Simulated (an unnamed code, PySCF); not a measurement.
# CH6BFOSi at 14 levels of theory: results, times and hardware

CH6BFOSi (SMILES CB(F)O[SiH3]) has 11 atoms, and is taken here as neutral and with spin multiplicity 1. A run at the CCSD(T)/def2-TZVPP level (250 basis functions) finished in 2.6 min in the unnamed code, on 4 threads of an Arm Neoverse V1.

Neighbour distances include: Si–O 1.66 Å, B–F 1.34 Å, B–O 1.35 Å, B–C 1.56 Å. Single points, run with the unnamed code. Hardware for each run: 4 threads of an Arm Neoverse V1.

| Method | Basis | Energy (hartree) | Correlation energy (hartree) | HOMO–LUMO gap (eV) | Dipole (D) | Wall time | Notes |
| --- | --- | --- | --- | --- | --- | --- | --- |
| LDA | def2-TZVPP (250 functions) | −528.37938 | – | 6.91 | – | 1.2 s |  |
| BLYP-D4 | def2-TZVPP (250 functions) | −531.35108 | – | 7.09 | – | 1.9 s |  |
| B97M-V | def2-TZVPP (250 functions) | −531.28152 | – | 7.71 | – | 9.5 s |  |
| r²SCAN-D4 | def2-TZVPP (250 functions) | −531.25429 | – | 7.91 | 0.65 | 4.7 s | also forces |
| HSE06-D4 | def2-TZVPP (250 functions) | −530.99817 | – | 8.64 | – | 2.9 s |  |
| LC-ωPBE | def2-TZVPP (250 functions) | −531.16574 | – | 14.32 | – | 2.5 s |  |
| PBE0-D4 | def2-TZVPP (250 functions) | −531.01715 | – | 9.41 | – | 2.8 s |  |
| B2PLYP | def2-TZVPP (250 functions) | −531.11667 | – | – | – | 5.0 s | 9 frozen orbitals |
| MP2 | def2-QZVPP (478 functions) | −530.54153 | −0.94756 | – | – | 21 s | 9 frozen orbitals |
| RPA@PBE | def2-TZVPP (250 functions) | −530.95012 | −1.43868 | – | – | 4.7 s | 9 frozen orbitals |
| CCSD(T) | def2-TZVPP (250 functions) | −530.52093 | −0.94767 | – | – | 2.6 min | 9 frozen orbitals |

With matching settings and hardware, B2PLYP/def2-TZVPP took about 4.0 times as long as LDA/def2-TZVPP, RPA@PBE/def2-TZVPP about 3.7 times and CCSD(T)/def2-TZVPP about 130 times. No ratio to LDA/def2-TZVPP is drawn for r²SCAN-D4/def2-TZVPP or MP2/def2-QZVPP, since the runs differ in settings.

The geometry is the same as above. Single points with forces, run with PySCF 2.14.0. Each one ran with 1 thread of an Intel Xeon at 2.7 GHz.

| Method | Basis | Energy (hartree) | Correlation energy (hartree) | HOMO–LUMO gap (eV) | Dipole (D) | Notes |
| --- | --- | --- | --- | --- | --- | --- |
| PBE | def2-SVP (104 functions) | −530.57023 | – | 7.33 | 0.48 |  |
| HF | def2-SVP (104 functions) | −529.17550 | – | 16.90 | 0.63 |  |
| PBE0 | def2-SVP (104 functions) | −530.62157 | – | 9.90 | 0.54 |  |
| MP2 | def2-TZVP (197 functions) | −530.43123 | −0.85955 | – | – | 9 frozen orbitals |

With matching settings and hardware, PBE0/def2-SVP took about as long as PBE/def2-SVP. No ratio to PBE/def2-SVP is drawn for MP2/def2-TZVP, since the runs differ in settings.

The CCSD(T)/def2-TZVPP run was launched with `dft run in.yaml --threads 4 --pin off --events-out ev --progress --plain --max-ram 10444MiB`.

Times are wall-clock times, each measured once on a host shared with other jobs, which makes it rough. The unnamed code was a development build of December 2026, and later builds may differ in speed. Unless noted, its times include a search for a lower state from other starts. Results belong to these settings; their convergence is not shown here.
